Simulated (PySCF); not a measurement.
# C4H5FSi2 at 5 levels of theory: results, times and hardware

C4H5FSi2 (SMILES C#C[Si]1(F)C=C[SiH2]1) has 12 atoms, and is taken here as neutral and with spin multiplicity 1. An NMR calculation at the B3LYP/pcSseg-1 level (158 basis functions) finished in 17 s in PySCF, on 1 thread of an Arm Neoverse V1. Every run below took under a minute.

Neighbour distances include: Si–Si 2.33 Å, Si–F 1.63 Å, Si–C 1.83 to 1.90 Å, C–C 1.22 to 1.36 Å. NMR calculations, run with PySCF 2.14.0 (with in-house routines). Settings: pcSseg-1 (158 functions); density fitting. Hardware for each run: 1 thread of an Arm Neoverse V1.

| Method | Mean C shielding (ppm) | Mean H shielding (ppm) | HOMO–LUMO gap (eV) | Wall time |
| --- | --- | --- | --- | --- |
| LDA | 38.9 | 25.13 | 4.36 | 19 s |
| KT2 | 57.9 | 25.62 | 4.54 | 25 s |
| B3LYP | 44.2 | 25.95 | 6.21 | 17 s |
| CAM-B3LYP | 44.5 | 25.90 | 9.07 | 23 s |
| mPW1PW91 | 47.8 | 25.79 | 6.62 | 17 s |

At the same numerical settings on the same kind of machine, B3LYP took about 0.88 times as long as LDA. A ratio under one can come from fewer iterations or a quieter host.

Times are wall-clock times, each measured once on a host shared with other jobs, which makes it rough. The results hold for the settings shown, and need not be converged.
